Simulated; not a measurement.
# The cost of calculations on InHCl2

InHCl2 has 4 atoms, and is taken here as neutral and with spin multiplicity 1. A run at the CCSD(T)/def2-TZVPP level (148 basis functions) took 31 s, on 2 threads of an Arm Neoverse V2.

Neighbour distances: In–Cl 2.50 Å, Cl–H 1.32 Å. No bond of normal length joins InCl and HCl, which come within 2.10 Å. Single points, run with an electronic-structure code. Settings: core potential. Each one ran with 2 threads of an Arm Neoverse V2.

| Method | Basis | Energy (hartree) | Correlation energy (hartree) | HOMO–LUMO gap (eV) | Wall time | Notes |
| --- | --- | --- | --- | --- | --- | --- |
| LDA | def2-TZVPP (148 functions) | −1107.96132 | – | – | 1.1 s |  |
| PBE-D4 | def2-TZVPP (148 functions) | −1110.89210 | – | – | 1.7 s |  |
| B97M-V | def2-TZVPP (148 functions) | −1111.02210 | – | – | 8.0 s |  |
| r²SCAN-D4 | def2-TZVPP (148 functions) | −1111.26867 | – | – | 4.2 s |  |
| B3LYP-D4 | def2-TZVPP (148 functions) | −1111.36985 | – | – | 2.5 s |  |
| PBE0-D4 | def2-TZVPP (148 functions) | −1110.95895 | – | 5.58 | 2.9 s |  |
| ωB97M-V | def2-TZVPP (148 functions) | −1111.15662 | – | – | 8.0 s |  |
| PBE-QIDH | def2-TZVPP (148 functions) | −1110.57955 | – | – | 4.7 s | 14 frozen orbitals |
| MP2 | def2-QZVPP (252 functions) | −1109.83600 | −0.90048 | – | 9.5 s | 14 frozen orbitals |
| RPA@PBE | def2-TZVPP (148 functions) | −1109.89436 | −1.02818 | – | 4.2 s | 14 frozen orbitals |
| CCSD(T) | def2-TZVPP (148 functions) | −1109.63041 | −0.72159 | – | 31 s | 14 frozen orbitals |

At the same numerical settings on the same kind of machine, PBE-QIDH/def2-TZVPP took about 2.8 times as long as PBE-D4/def2-TZVPP, RPA@PBE/def2-TZVPP about 2.5 times and CCSD(T)/def2-TZVPP about 19 times. No ratio to PBE-D4/def2-TZVPP is drawn for MP2/def2-QZVPP, since the runs differ in settings.

The CCSD(T)/def2-TZVPP run was launched with `dft run in.yaml --threads 2 --pin off --events-out ev --progress --plain --max-ram 4352MiB`.

Times are wall-clock times, each measured once on a shared host, where other jobs can slow it. The times of the program are those of a development build of December 2026. Unless noted, its times include a search for a lower state from other starts. The results hold for the settings shown, and need not be converged.
